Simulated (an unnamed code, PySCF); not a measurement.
# C3H9BrSi at 4 levels of theory: results, times and hardware

C3H9BrSi (SMILES CC(C)[SiH2]Br) has 14 atoms, and is taken here as neutral and with spin multiplicity 1. A run at the CCSD(T)/def2-SVP level (137 basis functions) needed 20 s in the unnamed code, on 4 threads of an Arm Neoverse V1.

Neighbour distances include: Si–Br 2.25 Å, Si–C 1.89 Å, C–C 1.53 Å, Si–H 1.49 Å. Single points, computed with the unnamed code. Each run used 4 threads of an Arm Neoverse V1.
- MP2 (def2-TZVPP, 309 functions; 17 frozen orbitals): 7.5 s; energy −2981.23808 hartree, correlation energy −0.93433 hartree
- CCSD(T) (def2-SVP, 137 functions; 17 frozen orbitals): 20 s; energy −2980.60813 hartree, correlation energy −0.85107 hartree

No ratio is drawn from the two times, since the runs differ in settings.

Another geometry was used too. Neighbour distances include: Si–Br 2.22 Å, Si–C 1.90 Å, C–C 1.53 Å, Si–H 1.46 Å. TDDFT calculation with polarisability and fields on a grid, computed with PySCF 2.14.0 (with in-house routines). Settings: def2-SVPD (197 functions); density fitting; PBE0 (6 singlets and 2 triplets). Result: lowest singlet excitation 6.56 eV, HOMO–LUMO gap 7.88 eV.

Neighbour distances include: Si–Br 2.22 Å, Si–C 1.90 Å, C–C 1.53 Å, Si–H 1.46 Å. Single point, run with the unnamed code. Settings: def2-SVP (137 functions); no search from other starts. r²SCAN-D4 took 1.9 s on 4 threads of an Arm Neoverse V1. Result: energy −2982.83445 hartree.

The CCSD(T)/def2-SVP run was launched with `dft run input.yaml --threads 4 --pin off --max-ram 7830MiB --events-out events.jsonl --progress --plain --runs-dir runs`.

Times are wall-clock times, each measured once on a shared host, where other jobs can slow it. The times of the unnamed code are those of a development build of December 2026. Unless noted, its times include a search for a lower state from other starts. The results hold for the settings shown, and need not be converged.
